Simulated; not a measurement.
How long does CCSD(T) take for BSiH4O?

BSiH4O has 7 atoms, and is taken here with a charge of −1 and with spin multiplicity 1. A run at the CCSD(T)/def2-TZVPPD level (193 basis functions) finished in 26 s, on 2 threads of an Intel Xeon Platinum 8375C (Ice Lake). Every run below took under a minute.

Neighbour distances: B–Si 2.10 Å, B–O 1.39 Å, Si–H 1.51 to 1.54 Å, O–H 0.96 Å. Single points, run with an electronic-structure code. Settings: def2-TZVPPD (193 functions). Each run used 2 threads of an Intel Xeon Platinum 8375C (Ice Lake).

Method     Energy (hartree)  Correlation energy (hartree)  HOMO–LUMO gap (eV)  Wall time  Notes
PBE-D4     −391.72547        –                             –                   1.9 s
r²SCAN-D4  −391.90998        –                             –                   2.7 s
B3LYP-D4   −392.03635        –                             –                   2.0 s
PBE0-D4    −391.75450        –                             2.61                2.0 s
ωB97M-V    −391.92794        –                             –                   6.5 s
CCSD(T)    −391.34890        −0.54455                      –                   26 s       7 frozen orbitals

With matching settings and hardware, r²SCAN-D4 took about 1.5 times as long as PBE-D4, ωB97M-V about 3.5 times and CCSD(T) about 14 times. The highest filled level lies above zero in at least one run, where the extra charge is then held only by the finite basis.

The CCSD(T) run was launched with:
    dft run in.yaml --threads 2 --pin off --events-out ev --progress --plain --max-ram 4352MiB

Times are wall-clock times, each measured once on a host shared with other jobs, which makes it rough. The times of the program are those of a development build of December 2026. Unless noted, its times include a search for a lower state from other starts. Results belong to these settings; their convergence is not shown here.
